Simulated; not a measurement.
# CrN3H6 at 3 levels of theory: results, times and hardware

CrN3H6 has 10 atoms, and is taken here with a charge of −1 and with spin multiplicity 5, which need not be its ground state. A run at the PBE0-D4/def2-TZVPD level (213 basis functions) took 20 s, on 4 threads of an Intel Xeon 6975P-C (Granite Rapids).

Neighbour distances: Cr–N 1.83 Å, N–H 1.02 Å. Single points, computed with an electronic-structure code. Settings: def2-TZVPD (213 functions); unrestricted; no search from other starts. Each run used 4 threads of an Intel Xeon 6975P-C (Granite Rapids).

| Method | Energy (hartree) | Wall time | Notes |
| --- | --- | --- | --- |
| PBE-D4 | −1212.03999 | 11 s | started from an earlier run |
| r²SCAN-D4 | −1212.33970 | 20 s | started from an earlier run |
| PBE0-D4 | −1212.04008 | 20 s |  |

No ratio to PBE-D4 is drawn for r²SCAN-D4 or PBE0-D4, because of different settings or a start from an earlier run. The highest filled level lies above zero in at least one run, where the extra charge is then held only by the finite basis.

The PBE0-D4 run was launched with `dft run in.yaml --threads 4 --pin off --events-out ev --progress --plain --max-ram 8704MiB`.

Each time is the wall time of a single run on a shared host, where other jobs can slow it. The times of the program are those of a development build of December 2026. Results belong to these settings; their convergence is not shown here.
